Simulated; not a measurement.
# How long does CCSD(T) take for SiNH3O2Cl?

SiNH3O2Cl (SMILES [NH][Si](O)(O)Cl) has 8 atoms, and is taken here as neutral and with spin multiplicity 2. A run at the CCSD(T)/def2-TZVPP level (219 basis functions) needed 6.2 min, on 4 threads of an Arm Neoverse V1. Every run below took under ten minutes.

Neighbour distances include: Si–Cl 2.05 Å, Si–O 1.62 to 1.63 Å, Si–N 1.73 Å, O–H 0.96 Å. Single points, run with an electronic-structure code. Settings: unrestricted. Hardware for each run: 4 threads of an Arm Neoverse V1.

| Method | Basis | Energy (hartree) | Correlation energy (hartree) | Dipole (D) | Wall time | Notes |
| --- | --- | --- | --- | --- | --- | --- |
| LDA | def2-TZVPP (219 functions) | −952.76503 | – | – | 2.2 s |  |
| BLYP-D4 | def2-TZVPP (219 functions) | −956.90818 | – | – | 4.2 s |  |
| B97M-V | def2-TZVPP (219 functions) | −956.69116 | – | – | 12 s |  |
| r²SCAN-D4 | def2-TZVPP (219 functions) | −956.78807 | – | 0.57 | 9.0 s | also forces |
| HF | def2-TZVP (185 functions) | −954.62448 | – | 0.39 | 14 s | also forces |
| HSE06-D4 | def2-TZVPP (219 functions) | −956.42446 | – | – | 7.0 s |  |
| PBE0-D4 | def2-TZVPP (219 functions) | −956.44820 | – | – | 6.5 s |  |
| r²SCANh-D4 | def2-TZVPP (219 functions) | −956.77326 | – | – | 11 s |  |
| B2PLYP | def2-TZVPP (219 functions) | −956.55442 | – | – | 8.5 s | 13 frozen orbitals |
| MP2 | def2-QZVPP (401 functions) | −955.69093 | −1.02977 | – | 35 s | 13 frozen orbitals |
| RPA@PBE | def2-TZVPP (219 functions) | −956.06742 | −1.50721 | – | 9.0 s | 13 frozen orbitals |
| CCSD(T) | def2-TZVPP (219 functions) | −955.64771 | −1.01882 | – | 6.2 min | 13 frozen orbitals |

No ratio to LDA/def2-TZVPP is drawn for the higher levels, because of different settings or searches for a lower state.

The CCSD(T)/def2-TZVPP run was launched with `dft run in.yaml --threads 4 --pin off --events-out ev --progress --plain --max-ram 10444MiB`.

Each time is the wall time of a single run on a host shared with other jobs, which makes it rough. The program was a development build of December 2026, and later builds may differ in speed. Unless noted, its times include a search for a lower state from other starts. The results hold for the settings shown, and need not be converged.
